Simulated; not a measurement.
# How long does HSE06 take for Al32O47?

The system is a supercell of composition Al32O47 with a charge of +1 per cell. A run at the HSE06 level (79 atoms, 1×1×1 k mesh) took 30 s, on one NVIDIA H100 GPU and 4 threads of an AMD EPYC 7R13 (Zen 3), building on an earlier run. Every run below took under a minute.

Cell: 79 atoms, edges of 10.361 Å, angles of 55.3°, 8.87 Å³ per atom. Single points with forces, computed with an electronic-structure code. Settings: spin-polarised; total moment held. Hardware for each run: one NVIDIA H100 GPU and 4 threads of an AMD EPYC 7R13 (Zen 3).
- PBE (plane waves to 420 eV with PAW (an earlier set); 2×2×2 shifted mesh; started from an earlier run; also populations, field gradients and analysis of states): 13 s; gap 1.41 eV, largest force 0.081 eV/Å, net moment 1.00 μB
- r²SCAN (plane waves to 500 eV with PAW (an earlier set); 1×1×1 mesh): 3.2 s; gap 1.92 eV, largest force 0.190 eV/Å, net moment 1.00 μB
- HSE06 (plane waves to 420 eV with PAW (an earlier set); 1×1×1 mesh; started from an earlier run; also populations, field gradients and analysis of states): 30 s; gap 2.49 eV, largest force 0.292 eV/Å, net moment 1.00 μB

No ratio to PBE is drawn for r²SCAN or HSE06, since the runs differ in settings.

Times are wall-clock times, each measured once on a host shared with other jobs, which makes it rough. Other jobs may have used the GPU too. The program was a development build of December 2026, and later builds may differ in speed. With spin, its times can include a search for a lower state. Gaps lie between the cell's highest filled and lowest empty level on the k mesh. The 1×1×1 mesh is coarse, and a denser one would cost more. Results belong to these settings; their convergence is not shown here.
